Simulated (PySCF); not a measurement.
# How long does PBE0 take for C8H10?

C8H10 (SMILES CC#CC12CCC1C2) has 18 atoms, and is taken here as neutral and with spin multiplicity 1. An NMR calculation at the PBE0/6-31G* level (132 basis functions) took 19 s in PySCF, on 1 thread of an Arm Neoverse V1.

Neighbour distances: C–C 1.20 to 1.54 Å, C–H 1.08 to 1.09 Å. NMR calculations, computed with PySCF 2.14.0 (with in-house routines). Settings: density fitting. Each run used 1 thread of an Arm Neoverse V1.

| Method | Basis | Mean C shielding (ppm) | Mean H shielding (ppm) | HOMO–LUMO gap (eV) | Wall time | Notes |
| --- | --- | --- | --- | --- | --- | --- |
| CAM-B3LYP | 6-311G** (204 functions) | 152.3 | 30.46 | 10.13 | 51 s | continuum solvent, dimethylsulfoxide; also field gradients |
| PBE0 | 6-31G* (132 functions) | 162.7 | 30.80 | 7.83 | 19 s |  |

No cost ratio is given, since the runs differ in settings.

Each time is the wall time of a single run on a host shared with other jobs, which makes it rough. The results hold for the settings shown, and need not be converged.
